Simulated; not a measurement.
The cost of calculations on CH7AlClNSi

CH7AlClNSi (SMILES C[SiH](N)[AlH][Cl]) has 12 atoms, and is taken here as neutral and with spin multiplicity 1. A run at the CCSD(T)/def2-TZVPP level (286 basis functions) needed 3.2 min, on 4 threads of an Arm Neoverse V1. Every run below took under five minutes.

Neighbour distances include: Al–Cl 2.11 Å, Al–Si 2.45 Å, Si–N 1.73 Å, Si–C 1.87 Å. Single points, computed with an electronic-structure code. Each run used 4 threads of an Arm Neoverse V1.

Method     Basis                       Energy (hartree)  Correlation energy (hartree)  HOMO–LUMO gap (eV)  Dipole (D)  Wall time  Notes
PBE-D4     def2-TZVPP (286 functions)  −1088.76734       –                             3.37                2.58        3.1 s      also forces
r²SCAN-D4  def2-TZVPP (286 functions)  −1089.22690       –                             3.86                2.62        6.0 s      also forces
PBE0-D4    def2-TZVPP (286 functions)  −1088.87066       –                             5.34                –           4.2 s
ωB97M-V    def2-TZVPP (286 functions)  −1089.25148       –                             9.05                2.63        15 s       also forces
ωB97X-V    def2-TZVPP (286 functions)  −1089.18367       –                             9.53                –           11 s
B2PLYP     def2-TZVPP (286 functions)  −1088.91297       –                             –                   –           7.0 s      17 frozen orbitals
MP2        def2-QZVPP (534 functions)  −1087.79696       −0.84053                      –                   –           27 s       17 frozen orbitals
CCSD(T)    def2-TZVPP (286 functions)  −1087.79664       −0.87371                      –                   –           3.2 min    17 frozen orbitals

On like hardware and at like settings, r²SCAN-D4/def2-TZVPP took about 1.9 times as long as PBE-D4/def2-TZVPP, and ωB97M-V/def2-TZVPP about 4.8 times. No ratio to PBE-D4/def2-TZVPP is drawn for the other higher levels, since the runs differ in settings.

The CCSD(T)/def2-TZVPP run was launched with:
    dft run in.yaml --threads 4 --pin off --events-out ev --progress --plain --max-ram 10444MiB

Times are wall-clock times, each measured once on a shared host, where other jobs can slow it. The times of the program are those of a development build of December 2026. Unless noted, its times include a search for a lower state from other starts. Results belong to these settings; their convergence is not shown here.
